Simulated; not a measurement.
# How long does r²SCAN take for CH2BO2?

CH2BO2 (SMILES [CH2-]OB=O) has 6 atoms, and is taken here with a charge of −1 and with spin multiplicity 1. A run at the r²SCAN-D4/def2-SVPD level (102 basis functions) needed 3.3 s, on 1 thread of an Intel Xeon at 2.5 GHz (Skylake/Cascade Lake). Every run below took under ten seconds.

Neighbour distances: C–O 1.52 Å, B–O 1.23 to 1.26 Å, C–H 1.13 Å. Single points, run with an electronic-structure code. Hardware for each run: 1 thread of an Intel Xeon at 2.5 GHz (Skylake/Cascade Lake).
- r²SCAN-D4 (def2-SVPD, 102 functions; no search from other starts): 3.3 s; energy −214.37727 hartree
- HF (STO-3G, 22 functions): 0.31 s; energy −210.46663 hartree

No ratio is drawn from the two times, since the runs differ in settings.

The r²SCAN-D4/def2-SVPD run was launched with `dft run input.yaml --threads 1 --pin off --max-ram 2610MiB --events-out events.jsonl --progress --plain --runs-dir runs`.

Each time is the wall time of a single run on a host shared with other jobs, which makes it rough. The program was a development build of December 2026, and later builds may differ in speed. Unless noted, its times include a search for a lower state from other starts. The results hold for the settings shown, and need not be converged.
